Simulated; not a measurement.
# What r²SCAN and MP2 cost for CH3AlBFO

CH3AlBFO has 8 atoms, and is taken here as neutral and with spin multiplicity 1. A run at the MP2/def2-TZVPP level (208 basis functions) needed 7.8 s, on 1 thread of an Intel Xeon Platinum 8259CL (Cascade Lake). Every run below took under a minute.

Neighbour distances include: Al–F 1.65 Å, Al–O 1.77 Å, Al–C 1.94 Å, Al–B 2.23 Å. Single points, computed with an electronic-structure code. Hardware for each run: 1 thread of an Intel Xeon Platinum 8259CL (Cascade Lake).
- PBE0 (def2-TZVPD, 224 functions; also forces): 13 s; energy −482.14974 hartree, HOMO–LUMO gap 6.80 eV, dipole 1.82 D
- MP2 (def2-TZVPP, 208 functions; 9 frozen orbitals): 7.8 s; energy −481.60956 hartree, correlation energy −0.82250 hartree
- CCSD(T) (def2-SVP, 89 functions; 9 frozen orbitals): 7.5 s; energy −481.09810 hartree, correlation energy −0.69104 hartree

No ratio to PBE0/def2-TZVPD is drawn for MP2/def2-TZVPP or CCSD(T)/def2-SVP, since the runs differ in settings.

Another geometry was used too. Neighbour distances include: Al–F 1.65 Å, Al–O 1.75 Å, Al–C 2.01 Å, Al–B 2.25 Å. Single point, run with an electronic-structure code. Settings: def2-SVP (89 functions); no search from other starts. r²SCAN-D4 took 2.3 s on 1 thread of an Intel Xeon Platinum 8259CL (Cascade Lake). Result: energy −481.99984 hartree, HOMO–LUMO gap 5.39 eV.

The MP2/def2-TZVPP run was launched with `dft run input.yaml --threads 1 --pin off --max-ram 2610MiB --events-out events.jsonl --progress --plain --runs-dir runs`.

Times are wall-clock times, each measured once on a host shared with other jobs, which makes it rough. The times of the program are those of a development build of December 2026. Unless noted, its times include a search for a lower state from other starts. Results belong to these settings; their convergence is not shown here.
